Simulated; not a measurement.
What PBE and CCSDT(Q) cost for BGeHCl

BGeHCl has 4 atoms, and is taken here with a charge of +1 and with spin multiplicity 3, which need not be its ground state. A run at the CCSDT(Q)/cc-pVDZ level (64 basis functions) needed 57 s, on 1 thread of an Intel Xeon Platinum 8488C (Sapphire Rapids). Every run below took under a minute.

Neighbour distances: B–Ge 2.01 Å, B–Cl 1.72 Å, Ge–H 1.55 Å. Single points, computed with an electronic-structure code. Settings: cc-pVDZ (64 functions); unrestricted. Hardware for each run: 1 thread of an Intel Xeon Platinum 8488C (Sapphire Rapids).

Method    Energy (hartree)  Correlation energy (hartree)  Wall time  Notes
PBE       −2561.70390       –                             3.0 s
revPBE    −2562.00377       –                             3.0 s
r²SCAN    −2562.18718       –                             7.0 s      also forces
HF        −2559.76087       –                             2.5 s
B3LYP     −2562.30363       –                             2.6 s
BHLYP     −2562.20815       –                             2.7 s
PBE0      −2561.79404       –                             3.7 s      also forces
B2PLYP    −2561.64951       –                             3.5 s      20 frozen orbitals
MP2       −2560.01599       −0.25511                      0.96 s     20 frozen orbitals; no search from other starts
RPA@PBE   −2560.19351       −0.47568                      5.5 s      20 frozen orbitals
CCSD(T)   −2560.06329       −0.30242                      14 s       20 frozen orbitals; also forces
CCSDT(Q)  −2560.06594       −0.30506                      57 s       20 frozen orbitals

No ratio to PBE is drawn for the higher levels, because of different settings or searches for a lower state. CCSDT(Q) lies 2.65 millihartree below CCSD(T).

The CCSDT(Q) run was launched with:
    dft run in.yaml --threads 1 --pin off --events-out ev --progress --plain --max-ram 2393MiB

Each time is the wall time of a single run on a host shared with other jobs, which makes it rough. The program was a development build of December 2026, and later builds may differ in speed. Unless noted, its times include a search for a lower state from other starts. Results belong to these settings; their convergence is not shown here.
